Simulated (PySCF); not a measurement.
# How long does B3LYP take for C11H7BrO4?

C11H7BrO4 (SMILES COC(=O)c1cc2cc(Br)ccc2oc1=O) has 23 atoms, and is taken here as neutral and with spin multiplicity 1. An NMR calculation at the B3LYP/pcSseg-1 level (331 basis functions) took 2.7 min in PySCF, on 1 thread of an Intel Xeon at 2.3 GHz. Every run below took under five minutes.

Neighbour distances: C–Br 1.90 Å, C–O 1.20 to 1.42 Å, C–C 1.35 to 1.49 Å, C–H 1.08 to 1.09 Å. NMR calculations, run with PySCF 2.14.0 (with in-house routines). Settings: pcSseg-1 (331 functions); density fitting. Each one ran with 1 thread of an Intel Xeon at 2.3 GHz.
- PBE: 3.3 min; mean C shielding 48.7 ppm, mean H shielding 25.40 ppm, HOMO–LUMO gap 2.74 eV
- B3LYP: 2.7 min; mean C shielding 44.9 ppm, mean H shielding 25.55 ppm, HOMO–LUMO gap 4.11 eV
- PBE0: 2.6 min; mean C shielding 50.9 ppm, mean H shielding 25.36 ppm, HOMO–LUMO gap 4.48 eV

With matching settings and hardware, PBE0 took about 0.80 times as long as PBE. A ratio under one can come from fewer iterations or a quieter host.

Each time is the wall time of a single run on a shared host, where other jobs can slow it. The results hold for the settings shown, and need not be converged.
